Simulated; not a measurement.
# Timings for CH4AlFOS: LDA, CCSD(T) and more

CH4AlFOS (SMILES [OH][Al]([SH])[CH2]F) has 9 atoms, and is taken here as neutral and with spin multiplicity 1. A run at the CCSD(T)/def2-TZVPP level (233 basis functions) needed 53 s, on 4 threads of an Intel Xeon at 2.6 GHz. Every run below took under a minute.

Neighbour distances include: Al–S 2.19 Å, Al–O 1.69 Å, Al–C 1.97 Å, C–F 1.39 Å. Single points, computed with an electronic-structure code. Hardware for each run: 4 threads of an Intel Xeon at 2.6 GHz.

| Method | Basis | Energy (hartree) | Correlation energy (hartree) | HOMO–LUMO gap (eV) | Dipole (D) | Wall time | Notes |
| --- | --- | --- | --- | --- | --- | --- | --- |
| LDA | def2-TZVPP (233 functions) | −852.44006 | – | 5.27 | – | 1.0 s |  |
| revPBE-D4 | def2-TZVPP (233 functions) | −856.22988 | – | 5.43 | – | 1.4 s |  |
| B97M-V | def2-TZVPP (233 functions) | −856.19171 | – | 5.92 | – | 4.4 s |  |
| r²SCAN-D4 | def2-TZVPP (233 functions) | −856.25850 | – | 6.12 | 2.03 | 2.9 s | also forces |
| BHLYP-D4 | def2-TZVPP (233 functions) | −856.32246 | – | 9.22 | – | 2.3 s |  |
| HSE06-D4 | def2-TZVPP (233 functions) | −855.91577 | – | 6.66 | – | 2.7 s |  |
| PBE0-D4 | def2-TZVPP (233 functions) | −855.93912 | – | 7.44 | – | 2.2 s |  |
| PBE-QIDH | def2-TZVPP (233 functions) | −855.73357 | – | – | – | 3.9 s | 13 frozen orbitals |
| MP2 | def2-QZVPP (431 functions) | −855.17652 | −0.98823 | – | – | 12 s | 13 frozen orbitals |
| RPA@PBE | def2-TZVPP (233 functions) | −855.55291 | −1.45378 | – | – | 3.6 s | 13 frozen orbitals |
| CCSD(T) | def2-TZVPP (233 functions) | −855.14062 | −0.98064 | – | – | 53 s | 13 frozen orbitals |

On like hardware and at like settings, PBE-QIDH/def2-TZVPP took about 3.9 times as long as LDA/def2-TZVPP, RPA@PBE/def2-TZVPP about 3.6 times and CCSD(T)/def2-TZVPP about 53 times. No ratio to LDA/def2-TZVPP is drawn for r²SCAN-D4/def2-TZVPP or MP2/def2-QZVPP, since the runs differ in settings.

The CCSD(T)/def2-TZVPP run was launched with `dft run in.yaml --threads 4 --pin off --events-out ev --progress --plain --max-ram 10444MiB`.

Times are wall-clock times, each measured once on a shared host, where other jobs can slow it. The times of the program are those of a development build of December 2026. Unless noted, its times include a search for a lower state from other starts. Results belong to these settings; their convergence is not shown here.
